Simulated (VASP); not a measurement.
# Timings for N2H8O: PBE, r²SCAN and more

The system is a periodic cell of composition N2H8O. A run at the r²SCAN level (44 atoms, 3×5×3 k mesh) needed 30 min in VASP, with 1 MPI rank on an Intel Xeon Platinum 8259CL (Cascade Lake).

Cell: 44 atoms, space group Pnma, edges of 8.824, 4.443 and 8.759 Å, angles of 90°, 7.81 Å³ per atom. Single points with forces, stress and field gradients, computed with VASP 6.6.1. Settings: plane waves to 520 eV with PAW (H, N, O); a 3×5×3 k mesh; no spin polarisation. Each run used 1 MPI rank on an Intel Xeon Platinum 8259CL (Cascade Lake).

| Method | Gap (eV) | Pressure (GPa) | Largest force (eV/Å) | Wall time |
| --- | --- | --- | --- | --- |
| PBE | 3.91 | −0.9 | 0.304 | 12 min |
| RPBE | 4.15 | 0.4 | 0.305 | 12 min |
| r²SCAN | 4.37 | −3.5 | 0.539 | 30 min |

No ratio to PBE is drawn for r²SCAN, since the runs differ in settings. From PBE to r²SCAN the gap goes from 3.91 to 4.37 eV. The time of r²SCAN includes a first step with PBE, which took 8.5 min.

Each step of the r²SCAN run was launched with `mpirun -np 1 vasp_std > vasp.out`.

Times are wall-clock times, each measured once on a shared host, where other jobs can slow it. Gaps are read on the k mesh, which can miss the band edges. Results belong to these settings; their convergence is not shown here.
